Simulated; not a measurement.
# What PBEsol and r²SCAN cost for LiAl2H6O6Br

The system is a periodic cell of composition LiAl2H6O6Br. A run at the r²SCAN level (32 atoms, 5×5×2 k mesh) needed 32 s, on 1 thread of an Intel Xeon 6975P-C (Granite Rapids). Every run below took under a minute.

Cell: 32 atoms, space group P6_3/mcm, edges of 5.203, 5.203 and 14.532 Å, angles of 90°, 90° and 120°, 10.65 Å³ per atom. Single points with forces, stress, populations and field gradients, run with an electronic-structure code. Settings: a 5×5×2 k mesh; no spin polarisation. Each run used 1 thread of an Intel Xeon 6975P-C (Granite Rapids).
- PBEsol (plane waves to 420 eV with PAW): 16 s; gap 4.69 eV, pressure −1.8 GPa, largest force 0.318 eV/Å
- r²SCAN (plane waves to 500 eV with PAW): 32 s; gap 5.26 eV, pressure −3.1 GPa, largest force 0.470 eV/Å

No ratio is drawn from the two times, since the runs differ in settings.

The r²SCAN run was launched with `dft run input.yaml --threads 1 --pin off --max-ram 2560MiB --backend cpu --events-out ev --progress --plain --runs-dir out`.

Times are wall-clock times, each measured once on a host shared with other jobs, which makes it rough. The times of the program are those of a development build of December 2026. Gaps are read on the k mesh, which can miss the band edges. The results hold for the settings shown, and need not be converged.
